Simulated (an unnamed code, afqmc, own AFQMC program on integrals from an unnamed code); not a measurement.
# TiGe: results and run times by method

TiGe has 2 atoms, and is taken here as neutral and with spin multiplicity 1. A run at the RPA@PBE/def2-TZVPP level (112 basis functions) needed 87 s in the unnamed code, on 1 thread of an Intel Xeon 6975P-C (Granite Rapids).

Neighbour distances: Ti–Ge 2.26 Å. Single points, run with the unnamed code. Settings: unrestricted.

| Method | Basis | Energy (hartree) | Correlation energy (hartree) | Dipole (D) | Wall time | Hardware | Notes |
| --- | --- | --- | --- | --- | --- | --- | --- |
| PBE | def2-TZVPP (112 functions) | −2925.80371 | – | – | 52 s | 1 thread, Intel Xeon 6975P-C (Granite Rapids) |  |
| B97M-V | def2-TZVPP (112 functions) | −2925.71780 | – | – | 3.4 min | 1 thread, Intel Xeon 6975P-C (Granite Rapids) |  |
| r²SCAN | def2-TZVPP (112 functions) | −2926.28848 | – | 3.15 | 4.7 min | 1 thread, Intel Xeon 6975P-C (Granite Rapids) | also forces |
| HF | def2-TZVPP (112 functions) | −2923.72751 | – | – | 69 s | 1 thread, Intel Xeon 6975P-C (Granite Rapids) |  |
| B3LYP | def2-TZVPP (112 functions) | −2926.39109 | – | – | 79 s | 1 thread, Intel Xeon 6975P-C (Granite Rapids) |  |
| HSE06 | def2-TZVPP (112 functions) | −2925.85673 | – | – | 95 s | 1 thread, Intel Xeon 6975P-C (Granite Rapids) |  |
| PBE0 | def2-TZVPP (112 functions) | −2925.86349 | – | 2.98 | 83 s | 1 thread, Intel Xeon 6975P-C (Granite Rapids) | also forces |
| B2PLYP | def2-TZVPP (112 functions) | −2925.65370 | – | – | 2.1 min | 1 thread, Intel Xeon 6975P-C (Granite Rapids) | 23 frozen orbitals |
| B2PLYP | def2-QZVPP (182 functions) | −2925.71593 | – | – | 38 s | 1 × NVIDIA H100 + 2 threads, AMD EPYC 7R13 (Zen 3) | 23 frozen orbitals |
| RPA@PBE | def2-TZVPP (112 functions) | −2923.97745 | −0.43612 | – | 87 s | 1 thread, Intel Xeon 6975P-C (Granite Rapids) | 23 frozen orbitals |

No ratio to PBE/def2-TZVPP is drawn for the higher levels, because of different hardware or settings or searches for a lower state. ⟨S²⟩ of the unrestricted determinant reaches 2.68, against 0.00 for a pure spin state.

Another geometry was used too. No bond of normal length joins Ti and Ge, which come within 4.10 Å. The geometry need not be a minimum. Single point, computed with afqmc (an in-house AFQMC program). Settings: def2-SVP (63 functions); unrestricted; 8 correlated electrons; integrals made beforehand. AFQMC/CISD (phaseless, with the CISD trial state; statistical error 0.31 millihartree) result: energy −2923.45062 hartree.

The RPA@PBE/def2-TZVPP run was launched with `dft run in.yaml --threads 1 --pin off --events-out ev --progress --plain --max-ram 2393MiB`.

Times are wall-clock times, each measured once on a host shared with other jobs, which makes it rough. Other jobs may have used the GPU too. The times of the unnamed code are those of a development build of December 2026. Unless noted, its times include a search for a lower state from other starts. Results belong to these settings; their convergence is not shown here.
